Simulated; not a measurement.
# The cost of calculations on B3As3

B3As3 has 6 atoms, and is taken here with a charge of −1 and with spin multiplicity 2. A run at the PBE0-DH/def2-mTZVPP level (165 basis functions) took 39 s, on 4 threads of an Arm Neoverse V2. Every run below took under a minute.

Neighbour distances: As–As 2.56 Å, B–As 1.97 to 2.22 Å, B–B 1.55 to 1.75 Å. Single points, run with an electronic-structure code. Settings: unrestricted; no search from other starts. Hardware for each run: 4 threads of an Arm Neoverse V2.
- PBE-D4 (def2-TZVPD, 273 functions; started from an earlier run): 12 s; energy −6781.12175 hartree
- r²SCAN-D4 (def2-TZVPD, 273 functions; started from an earlier run): 29 s; energy −6782.15047 hartree
- PBE0-D4 (def2-TZVPD, 273 functions): 45 s; energy −6781.31361 hartree
- PBE0-DH (def2-mTZVPP, 165 functions; 30 frozen orbitals; also forces): 39 s; energy −6780.96707 hartree

No ratio to PBE-D4/def2-TZVPD is drawn for r²SCAN-D4/def2-TZVPD, PBE0-D4/def2-TZVPD or PBE0-DH/def2-mTZVPP, because of different settings or a start from an earlier run. The highest filled level lies above zero in at least one run, where the extra charge is then held only by the finite basis.

The PBE0-DH/def2-mTZVPP run was launched with `dft run in.yaml --threads 4 --pin off --events-out ev --progress --plain --max-ram 4787MiB`.

Times are wall-clock times, each measured once on a host shared with other jobs, which makes it rough. The times of the program are those of a development build of December 2026. The results hold for the settings shown, and need not be converged.
